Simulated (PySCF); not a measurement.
# How long does ωB97X take for C4H12N?

C4H12N (SMILES CC(C)C[NH3+]) has 17 atoms, and is taken here with a charge of +1 and with spin multiplicity 1. A run at the ωB97X-D3(BJ)/def2-TZVP level (227 basis functions) needed 13 s in PySCF, on 1 thread of an Arm Neoverse V1. Every run below took under a minute.

Neighbour distances: C–N 1.50 Å, C–C 1.52 to 1.53 Å, N–H 1.03 Å, C–H 1.10 to 1.11 Å. Single points, run with PySCF 2.14.0 (with in-house routines). Settings: density fitting. Each one ran with 1 thread of an Arm Neoverse V1.
- r²SCAN-D3(BJ) (6-31G*, 94 functions): 16 s; energy −214.02034 hartree, HOMO–LUMO gap 8.09 eV
- ωB97X-D3(BJ) (def2-TZVP, 227 functions): 13 s; energy −214.36698 hartree, HOMO–LUMO gap 13.34 eV

No cost ratio is given, since the runs differ in settings.

Times are wall-clock times, each measured once on a shared host, where other jobs can slow it. Results belong to these settings; their convergence is not shown here.
